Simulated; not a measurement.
# Al2H5O3F at 2 levels of theory: results, times and hardware

Al2H5O3F has 11 atoms, and is taken here as neutral and with spin multiplicity 1. A geometry optimisation at the PBE0-D4/def2-SVP level (117 basis functions) needed 2.5 min, on 4 threads of an Intel Xeon Platinum 8259CL (Cascade Lake).

Neighbour distances at the start: Al–O 1.69 to 1.75 Å, Al–H 1.59 Å, F–H 0.93 Å, O–H 0.96 Å. No bond of normal length joins Al2H4O3 and HF, which come within 2.20 Å. Geometry optimisation, run with an electronic-structure code. Settings: def2-SVP (117 functions). PBE0-D4 took 2.5 min on 4 threads of an Intel Xeon Platinum 8259CL (Cascade Lake). Result: energy −812.73072 hartree, dipole 0.94 D.

Neighbour distances at the start: Al–O 1.68 to 1.74 Å, Al–H 1.58 Å, F–H 0.91 Å, O–H 0.94 Å. No bond of normal length joins Al2H4O3 and HF, which come within 2.21 Å. Geometry optimisation, computed with an electronic-structure code. Settings: def2-SVP (117 functions). HF took 24 s on 2 threads of an Arm Neoverse V1. Result: energy −810.60344 hartree, dipole 1.19 D.

The PBE0-D4 run was launched with `dft run input.yaml --threads 4 --pin off --max-ram 5120MiB --backend cpu --events-out ev --progress --plain --runs-dir out`.

Times are wall-clock times, each measured once on a host shared with other jobs, which makes it rough. The program was a development build of December 2026, and later builds may differ in speed. Unless noted, its times include a search for a lower state from other starts. The results hold for the settings shown, and need not be converged.
